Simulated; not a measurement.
# GaGeO2F: results and run times by method

GaGeO2F has 5 atoms, and is taken here as neutral and with spin multiplicity 1. A run at the r²SCAN-D4/def2-SVP level (106 basis functions) finished in 6.3 s, on 1 thread of an AMD EPYC (Zen 3).

Neighbour distances: Ge–F 1.89 Å, Ge–O 1.75 Å, Ga–O 1.77 Å, O–O 1.42 Å. Single points, run with an electronic-structure code. Each one ran with 1 thread of an AMD EPYC (Zen 3).
- r²SCAN-D4 (def2-SVP, 106 functions; no search from other starts): 6.3 s; energy −4251.30732 hartree, HOMO–LUMO gap 3.26 eV
- HF (STO-3G, 51 functions): 8.7 s; energy −4198.28183 hartree

No ratio is drawn from the two times, since the runs differ in settings.

The r²SCAN-D4/def2-SVP run was launched with `dft run input.yaml --threads 1 --pin off --max-ram 2610MiB --events-out events.jsonl --progress --plain --runs-dir runs`.

Each time is the wall time of a single run on a host shared with other jobs, which makes it rough. The times of the program are those of a development build of December 2026. Unless noted, its times include a search for a lower state from other starts. The results hold for the settings shown, and need not be converged.
